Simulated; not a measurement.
# C5H5NOS2 at 3 levels of theory: results, times and hardware

C5H5NOS2 (SMILES Nc1cc(=O)c(S)cs1) has 14 atoms, and is taken here as neutral and with spin multiplicity 1. A run at the CCSD(T)/def2-SVP level (159 basis functions) finished in 59 s, on 4 threads of an Arm Neoverse V1. Every run below took under five minutes.

Neighbour distances include: C–S 1.74 to 1.76 Å, C–O 1.23 Å, C–N 1.37 Å, C–C 1.36 to 1.50 Å. Single points, run with an electronic-structure code. Hardware for each run: 4 threads of an Arm Neoverse V1.

| Method | Basis | Energy (hartree) | Correlation energy (hartree) | Wall time | Notes |
| --- | --- | --- | --- | --- | --- |
| MP2 | def2-TZVPP (371 functions) | −1118.31308 | −1.57021 | 16 s | 17 frozen orbitals |
| CCSD(T) | def2-SVP (159 functions) | −1117.45730 | −1.36271 | 59 s | 17 frozen orbitals |

No cost ratio is given, since the runs differ in settings.

Another geometry was used too. Neighbour distances include: C–S 1.73 to 1.75 Å, C–O 1.23 Å, C–N 1.36 Å, C–C 1.34 to 1.48 Å. Single point, run with an electronic-structure code. Settings: def2-SVP (159 functions); no search from other starts. r²SCAN-D4 took 2.7 s on 4 threads of an Arm Neoverse V1. Result: energy −1119.18153 hartree.

The CCSD(T)/def2-SVP run was launched with `dft run input.yaml --threads 4 --pin off --max-ram 7830MiB --events-out events.jsonl --progress --plain --runs-dir runs`.

Times are wall-clock times, each measured once on a shared host, where other jobs can slow it. The times of the program are those of a development build of December 2026. Unless noted, its times include a search for a lower state from other starts. Results belong to these settings; their convergence is not shown here.
